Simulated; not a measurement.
Timings for SiPHF: PBE, CCSDT(Q) and more

SiPHF has 4 atoms, and is taken here with a charge of +1 and with spin multiplicity 3, which need not be its ground state. A run at the CCSDT(Q)/cc-pVDZ level (55 basis functions) finished in 20 s, on one NVIDIA H100 GPU and 2 threads of an AMD EPYC 7R13 (Zen 3). Every run below took under a minute.

Neighbour distances: Si–P 2.08 Å, P–F 1.59 Å, P–H 1.41 Å. Single points, computed with an electronic-structure code. Settings: cc-pVDZ (55 functions); unrestricted.

Method    Energy (hartree)  Correlation energy (hartree)  Wall time  Hardware                                            Notes
BLYP      −730.88972        –                             2.2 s      1 thread, AMD EPYC 7R13 (Zen 3)
PBE       −730.49643        –                             2.8 s      1 thread, AMD EPYC 7R13 (Zen 3)
r²SCAN    −730.79523        –                             7.5 s      1 thread, AMD EPYC 7R13 (Zen 3)                     also forces
HF        −729.33307        –                             1.5 s      1 thread, AMD EPYC 7R13 (Zen 3)
B3LYP     −730.92427        –                             1.8 s      1 thread, AMD EPYC 7R13 (Zen 3)
PBE0      −730.54540        –                             2.0 s      1 thread, AMD EPYC 7R13 (Zen 3)                     also forces
ωB97M-V   −730.82756        –                             8.0 s      1 thread, AMD EPYC 7R13 (Zen 3)                     also forces
B2PLYP    −730.56103        –                             2.6 s      1 thread, AMD EPYC 7R13 (Zen 3)                     11 frozen orbitals
RPA@PBE   −729.88246        −0.58992                      4.5 s      1 thread, AMD EPYC 7R13 (Zen 3)                     11 frozen orbitals
CCSD(T)   −729.71962        −0.38656                      13 s       1 thread, AMD EPYC 7R13 (Zen 3)                     11 frozen orbitals; also forces
CCSDT(Q)  −729.72228        −0.38920                      20 s       1 × NVIDIA H100 + 2 threads, AMD EPYC 7R13 (Zen 3)  11 frozen orbitals

No ratio to PBE is drawn for the higher levels, because of different hardware or settings or searches for a lower state. CCSDT(Q) lies 2.66 millihartree below CCSD(T).

The CCSDT(Q) run was launched with:
    dft run in.yaml --threads 2 --pin off --events-out ev --progress --plain --max-ram 24576MiB --backend cuda --devices 0, --max-vram 18GiB

Times are wall-clock times, each measured once on a host shared with other jobs, which makes it rough. Other jobs may have used the GPU too. The program was a development build of December 2026, and later builds may differ in speed. Unless noted, its times include a search for a lower state from other starts. The results hold for the settings shown, and need not be converged.
